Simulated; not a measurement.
# What PBE and CCSD(T) cost for C6In

C6In has 7 atoms, and is taken here with a charge of +1 and with spin multiplicity 1. A run at the CCSD(T)/def2-TZVPP level (236 basis functions) finished in 8.5 min, on 4 threads of an Arm Neoverse V2, building on an earlier run.

Neighbour distances: In–C 2.10 to 2.58 Å, C–C 1.26 to 1.35 Å. Single points, computed with an electronic-structure code. Settings: no search from other starts. Hardware for each run: 4 threads of an Arm Neoverse V2.

| Method | Basis | Energy (hartree) | Correlation energy (hartree) | HOMO–LUMO gap (eV) | Wall time | Notes |
| --- | --- | --- | --- | --- | --- | --- |
| PBE-D4 | def2-TZVP (236 functions) | −417.99505 | – | 1.59 | 2.8 s | core potential; started from an earlier run; also forces |
| r²SCAN-D4 | def2-TZVP (236 functions) | −418.19832 | – | 1.84 | 4.8 s | core potential; started from an earlier run |
| HF | STO-3G (57 functions) | −5906.74787 | – | 8.44 | 0.35 s |  |
| HSE06-D4 | def2-TZVP (236 functions) | −417.96063 | – | 2.47 | 3.7 s | core potential; started from an earlier run |
| PBE0-D4 | def2-TZVP (236 functions) | −417.97279 | – | 3.22 | 4.5 s | core potential; started from an earlier run |
| r²SCANh-D4 | def2-TZVP (236 functions) | −418.16263 | – | 2.46 | 6.0 s | core potential; started from an earlier run |
| PBE-QIDH | def2-TZVP (236 functions) | −417.71289 | – | – | 6.5 s | 10 frozen orbitals; core potential; started from an earlier run |
| MP2 | def2-TZVP (236 functions) | −417.05742 | −1.17109 | – | 8.0 s | 10 frozen orbitals; core potential; started from an earlier run |
| CCSD(T) | def2-TZVPP (236 functions) | −417.10469 | −1.21835 | – | 8.5 min | 10 frozen orbitals; core potential; started from an earlier run |

No ratio to PBE-D4/def2-TZVP is drawn for the higher levels, since the runs differ in settings.

The CCSD(T)/def2-TZVPP run was launched with `dft run in.yaml --threads 4 --pin off --events-out ev --progress --plain --max-ram 4787MiB`.

Each time is the wall time of a single run on a host shared with other jobs, which makes it rough. The times of the program are those of a development build of December 2026. Results belong to these settings; their convergence is not shown here.
